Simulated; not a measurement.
# How long does r²SCAN take for C2H6BeFSi?

C2H6BeFSi has 11 atoms, and is taken here with a charge of +1 and with spin multiplicity 1. A run at the r²SCAN-D4/def2-SVP level (99 basis functions) finished in 0.96 s, on 2 threads of an Intel Xeon 6975P-C (Granite Rapids).

Neighbour distances include: Si–F 1.58 Å, Si–C 1.82 Å, C–C 1.53 Å, Be–C 1.78 to 2.00 Å. Single points, computed with an electronic-structure code. Each run used 2 threads of an Intel Xeon 6975P-C (Granite Rapids).
- r²SCAN-D4 (def2-SVP, 99 functions; no search from other starts): 0.96 s; energy −483.25156 hartree
- HF (STO-3G, 35 functions): 0.10 s; energy −476.16586 hartree

No ratio is drawn from the two times, since the runs differ in settings.

The r²SCAN-D4/def2-SVP run was launched with `dft run input.yaml --threads 2 --pin off --max-ram 4350MiB --events-out events.jsonl --progress --plain --runs-dir runs`.

Times are wall-clock times, each measured once on a host shared with other jobs, which makes it rough. The times of the program are those of a development build of December 2026. Unless noted, its times include a search for a lower state from other starts. Results belong to these settings; their convergence is not shown here.
